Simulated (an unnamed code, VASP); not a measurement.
# What r²SCAN cost for CsHO

The system is a crystal of composition CsHO. A relaxation of cell and atoms at the r²SCAN+rVV10 level (6 atoms, 6×6×6 k mesh) took 97 s in the unnamed code, on 2 threads of an AMD EPYC 9R45 (Zen 5).

Starting cell: 6 atoms, space group R-3m, edges of 8.809 Å, angles of 29.6°, 24.58 Å³ per atom. Relaxation of cell and atoms, run with the unnamed code. Further output: fields on a grid. Settings: plane waves to 500 eV with PAW; a 6×6×6 k mesh; no spin polarisation. r²SCAN+rVV10 took 97 s on 2 threads of an AMD EPYC 9R45 (Zen 5). Result: relaxed volume 20.30 Å³/atom, no gap.

The cell is the same as at the start above. Single point with forces and stress, run with VASP 6.6.1. Settings: plane waves to 600 eV with PAW (Cs_sv, H, O); a 6×6×6 k mesh; no spin polarisation; PBEsol. Result: no gap, pressure 0.2 GPa.

The r²SCAN+rVV10 run was launched with `dft run input.yaml --threads 2 --pin off --max-ram 2211MiB --backend cpu --events-out ev --progress --plain --runs-dir out`.

Times are wall-clock times, each measured once on a host shared with other jobs, which makes it rough. The unnamed code was a development build of December 2026, and later builds may differ in speed. The results hold for the settings shown, and need not be converged.
